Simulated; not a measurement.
# What LDA and CCSD(T) cost for CH6BNOSi

CH6BNOSi (SMILES NB1OC[SiH2]1) has 11 atoms, and is taken here as neutral and with spin multiplicity 1. A run at the CCSD(T)/def2-TZVPP level (250 basis functions) took 94 s, on 4 threads of an AMD EPYC 7B13 (Zen 3). Every run below took under five minutes.

Neighbour distances include: Si–C 1.92 Å, B–Si 2.02 Å, C–O 1.45 Å, B–O 1.38 Å. Single points, computed with an electronic-structure code. Each run used 4 threads of an AMD EPYC 7B13 (Zen 3).

| Method | Basis | Energy (hartree) | Correlation energy (hartree) | HOMO–LUMO gap (eV) | Dipole (D) | Wall time | Notes |
| --- | --- | --- | --- | --- | --- | --- | --- |
| LDA | def2-TZVPP (250 functions) | −483.36829 | – | 5.41 | – | 1.1 s |  |
| BLYP-D4 | def2-TZVPP (250 functions) | −486.12314 | – | 5.57 | – | 2.0 s |  |
| B97M-V | def2-TZVPP (250 functions) | −486.07970 | – | 5.99 | – | 6.0 s |  |
| r²SCAN-D4 | def2-TZVPP (250 functions) | −486.03955 | – | 5.98 | 1.26 | 3.4 s | also forces |
| HSE06-D4 | def2-TZVPP (250 functions) | −485.81361 | – | 6.89 | – | 2.6 s |  |
| PBE0-D4 | def2-TZVPP (250 functions) | −485.83108 | – | 7.67 | – | 2.4 s |  |
| r²SCAN0-D4 | def2-TZVPP (250 functions) | −486.01228 | – | 7.96 | – | 3.5 s |  |
| PBE-QIDH | def2-TZVPP (250 functions) | −485.70910 | – | – | – | 4.1 s | 9 frozen orbitals |
| MP2 | def2-QZVPP (478 functions) | −485.33785 | −0.89080 | – | – | 18 s | 9 frozen orbitals |
| RPA@PBE | def2-TZVPP (250 functions) | −485.74138 | −1.37220 | – | – | 4.0 s | 9 frozen orbitals |
| CCSD(T) | def2-TZVPP (250 functions) | −485.33504 | −0.90610 | – | – | 94 s | 9 frozen orbitals |

On like hardware and at like settings, PBE-QIDH/def2-TZVPP took about 3.9 times as long as LDA/def2-TZVPP, RPA@PBE/def2-TZVPP about 3.8 times and CCSD(T)/def2-TZVPP about 90 times. No ratio to LDA/def2-TZVPP is drawn for r²SCAN-D4/def2-TZVPP or MP2/def2-QZVPP, since the runs differ in settings.

The CCSD(T)/def2-TZVPP run was launched with `dft run in.yaml --threads 4 --pin off --events-out ev --progress --plain --max-ram 10444MiB`.

Each time is the wall time of a single run on a host shared with other jobs, which makes it rough. The times of the program are those of a development build of December 2026. Unless noted, its times include a search for a lower state from other starts. Results belong to these settings; their convergence is not shown here.
